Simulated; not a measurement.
# WN at 10 levels of theory: results, times and hardware

WN has 2 atoms, and is taken here as neutral and with spin multiplicity 8, which need not be its ground state. A run at the CCSD(T)/def2-QZVPP level (138 basis functions) needed 24 s, on one NVIDIA H100 GPU and 2 threads of an AMD EPYC 7R13 (Zen 3). Every run below took under a minute.

Neighbour distances: W–N 1.84 Å. Single points, run with an electronic-structure code. Settings: unrestricted; core potential.

| Method | Basis | Energy (hartree) | Correlation energy (hartree) | Wall time | Hardware | Notes |
| --- | --- | --- | --- | --- | --- | --- |
| PBE | def2-SVP (46 functions) | −121.45200 | – | 4.6 s | 1 thread, Arm Neoverse V1 |  |
| r²SCAN | def2-SVP (46 functions) | −121.49970 | – | 4.4 s | 1 thread, Arm Neoverse V1 |  |
| HF | def2-SVP (46 functions) | −120.62487 | – | 1.3 s | 1 thread, Arm Neoverse V1 |  |
| B3LYP | def2-SVP (46 functions) | −121.49601 | – | 2.7 s | 1 thread, Arm Neoverse V1 |  |
| PBE0 | def2-SVP (46 functions) | −121.41581 | – | 2.7 s | 1 thread, Arm Neoverse V1 |  |
| ωB97M-V | def2-SVP (46 functions) | −121.36710 | – | 13 s | 1 thread, Arm Neoverse V1 |  |
| B2PLYP | def2-SVP (46 functions) | −121.21678 | – | 4.5 s | 1 thread, Arm Neoverse V1 | 5 frozen orbitals |
| RPA@PBE | def2-SVP (46 functions) | −120.93151 | −0.32883 | 10 s | 1 thread, Arm Neoverse V1 | 5 frozen orbitals |
| CCSD(T) | def2-SVP (46 functions) | −120.81829 | −0.19342 | 12 s | 1 thread, Arm Neoverse V1 | 5 frozen orbitals |
| CCSD(T) | def2-QZVPP (138 functions) | −120.98268 | −0.26594 | 24 s | 1 × NVIDIA H100 + 2 threads, AMD EPYC 7R13 (Zen 3) | 5 frozen orbitals |
| CCSDT(Q) | def2-SVP (46 functions) | −120.82068 | −0.19581 | 43 s | 1 thread, Arm Neoverse V1 | 5 frozen orbitals |

No ratio to PBE/def2-SVP is drawn for the higher levels, because of different hardware or settings or searches for a lower state. CCSDT(Q)/def2-SVP lies 2.39 millihartree below CCSD(T)/def2-SVP.

The CCSD(T)/def2-QZVPP run was launched with `dft run in.yaml --threads 2 --pin off --events-out ev --progress --plain --max-ram 23808MiB --backend cuda --devices 0, --max-vram 18GiB`.

Times are wall-clock times, each measured once on a shared host, where other jobs can slow it. Other jobs may have used the GPU too. The program was a development build of December 2026, and later builds may differ in speed. Unless noted, its times include a search for a lower state from other starts. The results hold for the settings shown, and need not be converged.
